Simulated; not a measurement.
# TiN2H4Cl2 at 11 levels of theory: results, times and hardware

TiN2H4Cl2 (SMILES [NH2][Ti]([NH2])([Cl])[Cl]) has 9 atoms, and is taken here as neutral and with spin multiplicity 1. A run at the CCSD(T)/def2-TZVPP level (266 basis functions) needed 5.4 min, on 4 threads of an Arm Neoverse V2.

Neighbour distances: Ti–Cl 2.21 Å, Ti–N 1.85 to 1.86 Å, N–H 1.01 Å. Single points, run with an electronic-structure code. Hardware for each run: 4 threads of an Arm Neoverse V2.

| Method | Basis | Energy (hartree) | Correlation energy (hartree) | HOMO–LUMO gap (eV) | Dipole (D) | Wall time | Notes |
| --- | --- | --- | --- | --- | --- | --- | --- |
| LDA | def2-TZVPP (266 functions) | −1876.17723 | – | 3.23 | – | 1.4 s |  |
| BLYP-D4 | def2-TZVPP (266 functions) | −1882.09750 | – | 3.25 | – | 2.6 s |  |
| B97M-V | def2-TZVPP (266 functions) | −1881.61176 | – | 3.70 | – | 12 s |  |
| r²SCAN-D4 | def2-TZVPP (266 functions) | −1881.94094 | – | 3.65 | 3.49 | 6.5 s | also forces |
| BHLYP-D4 | def2-TZVPP (266 functions) | −1881.96969 | – | 7.98 | – | 4.7 s |  |
| HSE06-D4 | def2-TZVPP (266 functions) | −1881.41638 | – | 4.82 | – | 4.9 s |  |
| PBE0-D4 | def2-TZVPP (266 functions) | −1881.44597 | – | 5.60 | – | 4.5 s |  |
| B2PLYP | def2-TZVPP (266 functions) | −1881.56974 | – | – | – | 7.5 s | 17 frozen orbitals |
| MP2 | def2-QZVPP (467 functions) | −1880.30975 | −1.35842 | – | – | 21 s | 17 frozen orbitals |
| RPA@PBE | def2-TZVPP (266 functions) | −1880.77697 | −1.98208 | – | – | 6.5 s | 17 frozen orbitals |
| CCSD(T) | def2-TZVPP (266 functions) | −1880.25876 | −1.35362 | – | – | 5.4 min | 17 frozen orbitals |

With matching settings and hardware, B2PLYP/def2-TZVPP took about 5.2 times as long as LDA/def2-TZVPP, RPA@PBE/def2-TZVPP about 4.5 times and CCSD(T)/def2-TZVPP about 220 times. No ratio to LDA/def2-TZVPP is drawn for r²SCAN-D4/def2-TZVPP or MP2/def2-QZVPP, since the runs differ in settings.

The CCSD(T)/def2-TZVPP run was launched with `dft run in.yaml --threads 4 --pin off --events-out ev --progress --plain --max-ram 10444MiB`.

Times are wall-clock times, each measured once on a shared host, where other jobs can slow it. The times of the program are those of a development build of December 2026. Unless noted, its times include a search for a lower state from other starts. Results belong to these settings; their convergence is not shown here.
